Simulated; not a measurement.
# How long does r²SCAN take for KGeSiH3?

KGeSiH3 has 6 atoms, and is taken here as neutral and with spin multiplicity 1. A run at the r²SCAN-D4/def2-SVP level (89 basis functions) finished in 10 s, on 2 threads of an Intel Xeon at 2.5 GHz (Skylake/Cascade Lake). Every run below took under a minute.

Neighbour distances include: K–Ge 3.27 Å, Ge–Si 2.50 Å, K–Si 3.29 Å, Ge–H 1.68 Å. No bond of normal length joins KGeSiH2 and H, which come within 2.03 Å. Single points, computed with an electronic-structure code. Each one ran with 2 threads of an Intel Xeon at 2.5 GHz (Skylake/Cascade Lake).
- r²SCAN-D4 (def2-SVP, 89 functions; no search from other starts): 10 s; energy −2967.54940 hartree
- HF (STO-3G, 43 functions): 6.7 s; energy −2931.85002 hartree

No cost ratio is given, since the runs differ in settings. A busy host probably lengthened the runs of r²SCAN-D4/def2-SVP and HF/STO-3G.

The r²SCAN-D4/def2-SVP run was launched with `dft run input.yaml --threads 2 --pin off --max-ram 4350MiB --events-out events.jsonl --progress --plain --runs-dir runs`.

Times are wall-clock times, each measured once on a host shared with other jobs, which makes it rough. The times of the program are those of a development build of December 2026. Unless noted, its times include a search for a lower state from other starts. Results belong to these settings; their convergence is not shown here.
